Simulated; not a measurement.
# CHInOSi at 2 levels of theory: results, times and hardware

CHInOSi (SMILES [C]1[O][In][SiH]1) has 5 atoms, and is taken here as neutral and with spin multiplicity 3, which need not be its ground state. A run at the r²SCAN-D4/def2-SVP level (77 basis functions) needed 2.5 s, on 1 thread of an Intel Xeon 6975P-C (Granite Rapids). Every run below took under ten seconds.

Neighbour distances include: In–Si 2.85 Å, In–O 2.28 Å, Si–C 1.85 Å, C–O 1.26 Å. Single points, computed with an electronic-structure code. Settings: unrestricted. Each one ran with 1 thread of an Intel Xeon 6975P-C (Granite Rapids).

| Method | Basis | Energy (hartree) | Wall time | Notes |
| --- | --- | --- | --- | --- |
| r²SCAN-D4 | def2-SVP (77 functions) | −593.28383 | 2.5 s | no search from other starts; core potential |
| HF | STO-3G (47 functions) | −6080.16996 | 3.3 s |  |

No ratio is drawn from the two times, since the runs differ in settings.

The r²SCAN-D4/def2-SVP run was launched with `dft run input.yaml --threads 1 --pin off --max-ram 2610MiB --events-out events.jsonl --progress --plain --runs-dir runs`.

Each time is the wall time of a single run on a shared host, where other jobs can slow it. The program was a development build of December 2026, and later builds may differ in speed. Unless noted, its times include a search for a lower state from other starts. The results hold for the settings shown, and need not be converged.
